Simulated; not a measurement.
# The cost of calculations on TiSn3O8

The system is a periodic cell of composition TiSn3O8. A run at the HSE06 level (72 atoms, 1×1×1 k mesh) needed 5.3 min, on 7 threads of an Arm Neoverse V2. Every run below took under ten minutes.

Starting cell: 72 atoms, space group P1, edges of 9.449, 9.449 and 9.431 Å, angles of 90°, 11.70 Å³ per atom. Relaxation of the atoms and part of the cell, run with an electronic-structure code. Further output: populations. Settings: plane waves to 420 eV with PAW; a 1×1×1 shifted k mesh; no spin polarisation. PBEsol took 61 s on 7 threads of an Arm Neoverse V2. Result: relaxed volume 11.74 Å³/atom, gap 2.78 eV.

Another cell: 72 atoms, space group P1, edges of 9.472, 9.469 and 9.424 Å, angles of 90°, 11.74 Å³ per atom. Single point with forces, populations and analysis of states, computed with an electronic-structure code. Settings: plane waves to 420 eV with PAW; a 1×1×1 k mesh; no spin polarisation. HSE06 took 5.3 min on 7 threads of an Arm Neoverse V2. Result: gap 3.55 eV, largest force 0.392 eV/Å.

Times are wall-clock times, each measured once on a shared host, where other jobs can slow it. The program was a development build of December 2026, and later builds may differ in speed. Gaps are read on the k mesh, which can miss the band edges. The results hold for the settings shown, and need not be converged.
